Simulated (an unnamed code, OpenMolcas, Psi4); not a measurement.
# How long does CCSD(T) take for C2H6Be?

C2H6Be has 9 atoms, and is taken here as neutral and with spin multiplicity 1. A run at the CCSD(T)/def2-TZVPD level (150 basis functions) finished in 7.5 s in the unnamed code, on 4 threads of an Arm Neoverse V2, building on an earlier run.

Neighbour distances: Be–C 1.68 Å, C–H 1.10 Å. Single points, run with the unnamed code. Settings: no search from other starts; started from an earlier run. Hardware for each run: 4 threads of an Arm Neoverse V2.

| Method | Basis | Energy (hartree) | Correlation energy (hartree) | HOMO–LUMO gap (eV) | Wall time | Notes |
| --- | --- | --- | --- | --- | --- | --- |
| BLYP-D4 | def2-TZVP (117 functions) | −94.55282 | – | 6.10 | 0.60 s |  |
| PBE-D4 | def2-TZVP (117 functions) | −94.45014 | – | 6.24 | 0.97 s |  |
| r²SCAN-D4 | def2-TZVP (117 functions) | −94.53841 | – | 7.13 | 1.1 s | also forces |
| HF | def2-TZVP (117 functions) | −93.90088 | – | 12.82 | 0.25 s |  |
| LC-ωPBE | def2-TZVP (117 functions) | −94.53790 | – | 12.34 | 0.65 s |  |
| r²SCANh-D4 | def2-TZVP (117 functions) | −94.53627 | – | 7.77 | 1.1 s |  |
| ωB97M-V | def2-TZVP (117 functions) | −94.53756 | – | 11.15 | 2.0 s |  |
| MP2 | def2-TZVP (117 functions) | −94.32075 | −0.41987 | – | 0.30 s | 2 frozen orbitals |
| RPA@PBE | def2-TZVP (117 functions) | −94.62371 | −0.74281 | – | 0.90 s | 2 frozen orbitals |
| CCSD(T) | def2-TZVPD (150 functions) | −94.38145 | −0.47974 | – | 7.5 s | 2 frozen orbitals |

No ratio to PBE-D4/def2-TZVP is drawn for the higher levels, because of different settings or a start from an earlier run.

Another geometry was used too. Neighbour distances: Be–C 1.72 to 1.73 Å, C–H 1.09 Å. Single points, run with Psi4 1.11. Hardware for each run: 1 thread of an Intel Xeon 6975P-C (Granite Rapids).

| Method | Basis | Energy (hartree) | Correlation energy (hartree) | HOMO–LUMO gap (eV) | Dipole (D) | Notes |
| --- | --- | --- | --- | --- | --- | --- |
| HF | def2-SVP (67 functions) | −93.79535 | – | 14.27 | 0.03 | also forces |
| B1LYP-D4 | 6-311++G(2d,2p) (141 functions) | −94.54902 | – | 7.74 | 0.03 | density fitting; also forces |
| DSD-PBEP86 | 6-311+G** (102 functions) | −94.37251 | – | – | – | 2 frozen orbitals; density fitting for correlation |
| MP2 | def2-SVP (67 functions) | −94.12302 | −0.32767 | – | – | 2 frozen orbitals |
| MP3 | 6-311+G** (102 functions) | −94.30232 | −0.40832 | – | – | 2 frozen orbitals |

No ratio to HF/def2-SVP is drawn for the higher levels, since the runs differ in settings.

The geometry is the same as just above. Single points, run with OpenMolcas 26.06. Each one ran with 1 thread of an Arm Neoverse V2.

| Method | Basis | Energy (hartree) | Correlation energy (hartree) | HOMO–LUMO gap (eV) | Dipole (D) | Notes |
| --- | --- | --- | --- | --- | --- | --- |
| BLYP | 6-31G** (72 functions) | −94.50889 | – | 6.32 | 0.01 | also forces |
| r²SCAN | pcseg-1 (67 functions) | −94.47511 | – | 7.15 | 0.02 | also forces |
| HF | def2-SVP (67 functions) | −93.79535 | – | 14.27 | 0.03 | also forces |
| PBE0 | def2-SVP (67 functions) | −94.36507 | – | 8.50 | 0.02 | also forces |
| MP2 | def2-SVP (67 functions) | −94.12302 | −0.32767 | – | – | 2 frozen orbitals |
| CCSD(T) | 6-311G (57 functions) | −94.13638 | −0.27969 | – | – | 2 frozen orbitals; Cholesky decomposition |

The CCSD(T)/def2-TZVPD run was launched with `dft run in.yaml --threads 4 --pin off --events-out ev --progress --plain --max-ram 3916MiB`.

Times are wall-clock times, each measured once on a shared host, where other jobs can slow it. The times of the unnamed code are those of a development build of December 2026. Results belong to these settings; their convergence is not shown here.
